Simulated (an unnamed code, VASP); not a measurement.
# MoRh at 3 levels of theory: results, times and hardware

The system is a crystal of composition MoRh. A run at the HSE06 level (4 atoms, 6×10×6 k mesh) finished in the unnamed code, on 2 threads of an Arm Neoverse V1.

Starting cell: 4 atoms, space group Pmma, edges of 4.416, 2.735 and 4.813 Å, angles of 90°, 14.53 Å³ per atom. Relaxations of cell and atoms, computed with VASP 6.6.1. Settings: no spin polarisation.
- PBE (plane waves to 600 eV with PAW (Mo_sv, Rh_pv); 4×6×4 mesh): 2.1 min with 1 MPI rank on an Intel Xeon Platinum 8559C (Emerald Rapids); relaxed volume 14.73 Å³/atom, no gap
- r²SCAN (plane waves to 550 eV with PAW (Mo_sv, Rh_pv); 10×16×10 mesh): 69 min with 1 MPI rank on an Intel Xeon (Emerald Rapids); relaxed volume 14.53 Å³/atom, no gap

No cost ratio is given, since the runs differ in hardware and settings. The time of r²SCAN includes a first relaxation with PBE, which took 25 min.

Another cell: 4 atoms, space group Pmma, edges of 4.432, 2.752 and 4.831 Å, angles of 90°, 14.73 Å³ per atom. Single point with forces, stress, bands on a path, DOS and populations, run with the unnamed code. Settings: plane waves to 420 eV with PAW; a 6×10×6 k mesh; no spin polarisation; HSE06. Result: no gap, pressure −9.9 GPa, largest force 0.156 eV/Å.

The HSE06 run was launched with `dft run input.yaml --threads 2 --pin off --max-ram 5120MiB --backend cpu --events-out ev --progress --plain --runs-dir out`.

Each time is the wall time of a single run on a shared host, where other jobs can slow it. The unnamed code was a development build of December 2026. The results hold for the settings shown, and need not be converged.
